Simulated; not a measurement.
# What PBE and CCSDT(Q) cost for Ga2HCl

Ga2HCl has 4 atoms, and is taken here as neutral and with spin multiplicity 3, which need not be its ground state. A run at the CCSDT(Q)/cc-pVDZ level (77 basis functions) took 10 min, on 1 thread of an Intel Xeon at 2.5 GHz.

Neighbour distances: Ga–Ga 2.69 Å, Ga–Cl 2.19 Å, Ga–H 1.81 Å. Single points, computed with an electronic-structure code. Settings: cc-pVDZ (77 functions). Each run used 1 thread of an Intel Xeon at 2.5 GHz.

| Method | Energy (hartree) | Correlation energy (hartree) | Dipole (D) | Wall time | Notes |
| --- | --- | --- | --- | --- | --- |
| PBE | −4309.64811 | – | – | 16 s | unrestricted |
| r²SCAN | −4310.35892 | – | 1.77 | 37 s | unrestricted; also forces |
| HF | −4306.49469 | – | – | 35 s | unrestricted |
| B3LYP | −4310.53189 | – | – | 22 s | unrestricted |
| r²SCAN0 | −4310.30241 | – | – | 38 s | unrestricted |
| ωB97M-V | −4310.17643 | – | 1.80 | 72 s | unrestricted; also forces |
| B2PLYP | −4309.42940 | – | – | 24 s | 33 frozen orbitals; unrestricted |
| RPA@PBE | −4306.86924 | −0.43567 | – | 27 s | 33 frozen orbitals; unrestricted |
| CCSD | −4306.75864 | −0.26675 | – | 1.9 min | 33 frozen orbitals; restricted open-shell |
| CCSDT(Q) | −4306.76974 | −0.27504 | – | 10 min | 33 frozen orbitals; unrestricted |

No ratio to PBE is drawn for the higher levels, because of different settings or searches for a lower state.

The CCSDT(Q) run was launched with `dft run in.yaml --threads 1 --pin off --events-out ev --progress --plain --max-ram 2393MiB`.

Times are wall-clock times, each measured once on a host shared with other jobs, which makes it rough. The program was a development build of December 2026, and later builds may differ in speed. Unless noted, its times include a search for a lower state from other starts. The results hold for the settings shown, and need not be converged.
